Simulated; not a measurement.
# SnSiHCl: results and run times by method

SnSiHCl (SMILES Cl[SiH]=[Sn]) has 4 atoms, and is taken here as neutral and with spin multiplicity 1. A run at the CCSD(T)/def2-TZVPP level (148 basis functions) took 89 s, on 1 thread of an Intel Xeon at 2.5 GHz (Skylake/Cascade Lake). Every run below took under five minutes.

Neighbour distances: Sn–Si 2.46 Å, Si–Cl 2.08 Å, Si–H 1.50 Å. Single points, run with an electronic-structure code. Settings: core potential. Hardware for each run: 1 thread of an Intel Xeon at 2.5 GHz (Skylake/Cascade Lake).
- PBE0 (def2-TZVPD, 154 functions; also forces): 18 s; energy −964.35407 hartree, HOMO–LUMO gap 1.84 eV, dipole 2.01 D
- CCSD(T) (def2-TZVPP, 148 functions; 14 frozen orbitals): 89 s; energy −963.03817 hartree, correlation energy −0.64960 hartree

No cost ratio is given, since the runs differ in settings.

Another geometry was used too. Neighbour distances: Sn–Si 2.42 Å, Si–Cl 2.06 Å, Si–H 1.47 Å. Single point, computed with an electronic-structure code. Settings: def2-SVP (67 functions); no search from other starts; core potential. r²SCAN-D4 took 5.8 s on 1 thread of an Intel Xeon at 2.5 GHz (Skylake/Cascade Lake). Result: energy −964.37351 hartree, HOMO–LUMO gap 0.60 eV.

A busy host probably lengthened the run of r²SCAN-D4.

The CCSD(T)/def2-TZVPP run was launched with `dft run input.yaml --threads 1 --pin off --max-ram 2610MiB --events-out events.jsonl --progress --plain --runs-dir runs`.

Times are wall-clock times, each measured once on a shared host, where other jobs can slow it. The program was a development build of December 2026, and later builds may differ in speed. Unless noted, its times include a search for a lower state from other starts. Results belong to these settings; their convergence is not shown here.
